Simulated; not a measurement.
# GaPNH4F: results and run times by method

GaPNH4F has 8 atoms, and is taken here as neutral and with spin multiplicity 1. A run at the r²SCAN-D4/def2-SVP level (98 basis functions) finished in 1.5 s, on 2 threads of an Arm Neoverse V2. Every run below took under ten seconds.

Neighbour distances: Ga–F 1.83 Å, P–N 1.69 Å, P–H 1.40 to 1.42 Å, N–H 1.01 Å. No bond of normal length joins GaF and PNH4, which come within 2.33 Å. Single points, run with an electronic-structure code. Hardware for each run: 2 threads of an Arm Neoverse V2.

| Method | Basis | Energy (hartree) | Wall time | Notes |
| --- | --- | --- | --- | --- |
| r²SCAN-D4 | def2-SVP (98 functions) | −2422.66271 | 1.5 s | no search from other starts |
| HF | STO-3G (41 functions) | −2391.81304 | 0.58 s |  |

No ratio is drawn from the two times, since the runs differ in settings.

The r²SCAN-D4/def2-SVP run was launched with `dft run input.yaml --threads 2 --pin off --max-ram 4350MiB --events-out events.jsonl --progress --plain --runs-dir runs`.

Each time is the wall time of a single run on a host shared with other jobs, which makes it rough. The times of the program are those of a development build of December 2026. Unless noted, its times include a search for a lower state from other starts. The results hold for the settings shown, and need not be converged.
